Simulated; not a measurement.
# CH9NSSi2 at 8 levels of theory: results, times and hardware

CH9NSSi2 (SMILES NC([SiH3])S[SiH3]) has 14 atoms, and is taken here as neutral and with spin multiplicity 1. A run at the CCSD(T)/def2-TZVPP level (314 basis functions) took 6.0 s, on one NVIDIA H100 GPU and 2 threads of an AMD EPYC 7R13 (Zen 3). Every run below took under ten seconds.

Neighbour distances include: Si–S 2.12 Å, C–S 1.88 Å, Si–C 1.89 Å, C–N 1.43 Å. Single points, computed with an electronic-structure code. Each run used one NVIDIA H100 GPU and 2 threads of an AMD EPYC 7R13 (Zen 3).

| Method | Basis | Energy (hartree) | Correlation energy (hartree) | HOMO–LUMO gap (eV) | Dipole (D) | Wall time | Notes |
| --- | --- | --- | --- | --- | --- | --- | --- |
| PBE-D4 | def2-TZVPP (314 functions) | −1074.93191 | – | 4.65 | 0.89 | 2.7 s | also forces |
| r²SCAN-D4 | def2-TZVPP (314 functions) | −1075.38879 | – | 5.18 | 0.88 | 3.3 s | also forces |
| PBE0-D4 | def2-TZVPP (314 functions) | −1075.03497 | – | 6.73 | – | 2.9 s |  |
| ωB97M-V | def2-TZVPP (314 functions) | −1075.40056 | – | 10.64 | 0.73 | 7.5 s | also forces |
| ωB97X-V | def2-TZVPP (314 functions) | −1075.34562 | – | 11.08 | – | 4.5 s |  |
| B2PLYP | def2-TZVPP (314 functions) | −1075.06619 | – | – | – | 4.4 s | 17 frozen orbitals |
| MP2 | def2-QZVPP (594 functions) | −1073.94829 | −0.88513 | – | – | 5.5 s | 17 frozen orbitals |
| CCSD(T) | def2-TZVPP (314 functions) | −1073.95957 | −0.93038 | – | – | 6.0 s | 17 frozen orbitals |

No ratio to PBE-D4/def2-TZVPP is drawn for the higher levels, because of different settings or a GPU on a shared host.

The CCSD(T)/def2-TZVPP run was launched with `dft run in.yaml --threads 2 --pin off --events-out ev --progress --plain --max-ram 22528MiB --backend cuda --devices 0, --max-vram 18GiB`.

Times are wall-clock times, each measured once on a shared host, where other jobs can slow it. Other jobs may have used the GPU too. The program was a development build of December 2026, and later builds may differ in speed. Unless noted, its times include a search for a lower state from other starts. Results belong to these settings; their convergence is not shown here.
